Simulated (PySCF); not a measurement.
# The cost of calculations on C4H6F3N

C4H6F3N (SMILES CC(N)C(F)=C(F)F) has 14 atoms, and is taken here as neutral and with spin multiplicity 1. An NMR calculation at the PBE0/pcSseg-1 level (166 basis functions) needed 17 s in PySCF, on 1 thread of an AMD EPYC 7B13 (Zen 3). Every run below took under a minute.

Neighbour distances include: C–F 1.33 to 1.34 Å, C–N 1.46 Å, C–C 1.33 to 1.53 Å, N–H 1.01 Å. NMR calculations, computed with PySCF 2.14.0 (with in-house routines). Settings: density fitting. Each one ran with 1 thread of an AMD EPYC 7B13 (Zen 3).

| Method | Basis | Mean C shielding (ppm) | Mean H shielding (ppm) | HOMO–LUMO gap (eV) | Wall time | Notes |
| --- | --- | --- | --- | --- | --- | --- |
| PBE | 6-31++G** (180 functions) | 105.4 | 29.97 | 4.93 | 33 s |  |
| PBE0 | pcSseg-1 (166 functions) | 92.7 | 30.05 | 7.91 | 17 s | also field gradients |

No ratio is drawn from the two times, since the runs differ in settings.

Times are wall-clock times, each measured once on a host shared with other jobs, which makes it rough. Results belong to these settings; their convergence is not shown here.
